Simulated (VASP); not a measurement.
# The cost of calculations on MgSi15C15

The system is a supercell of composition MgSi15C15 with a charge of −2 per cell. A run at the HSE06 level (31 atoms, 1×1×1 shifted k mesh) needed 3.1 min in VASP, with 1 MPI rank on an AMD EPYC (Zen 5).

Cell: 31 atoms, edges of 7.586 Å, angles of 109.5°, 10.84 Å³ per atom. Single points with forces and stress, run with VASP 6.6.1. Settings: a 1×1×1 shifted k mesh; no spin polarisation; symmetry off.
- PBE (plane waves to 520 eV with PAW (C, Mg, Si)): 91 s with 1 MPI rank on an AMD EPYC (Zen 4); largest force 0.030 eV/Å
- r²SCAN (plane waves to 580 eV with PAW (C, Mg, Si); also fields on a grid): 4.0 min with 1 MPI rank on an AMD EPYC (Zen 5); largest force 0.133 eV/Å
- HSE06 (plane waves to 520 eV with PAW (C, Mg, Si); PRECFOCK = Fast): 3.1 min with 1 MPI rank on an AMD EPYC (Zen 5); largest force 0.200 eV/Å

No ratio to PBE is drawn for r²SCAN or HSE06, since the runs differ in hardware or settings. The times of r²SCAN and HSE06 include a first step with PBE, which took 78 s and 46 s.

Each step of the HSE06 run was launched with `mpirun -np 1 vasp_std > vasp.out`.

Each time is the wall time of a single run on a shared host, where other jobs can slow it. The 1×1×1 mesh is coarse, and a denser one would cost more. Results belong to these settings; their convergence is not shown here.
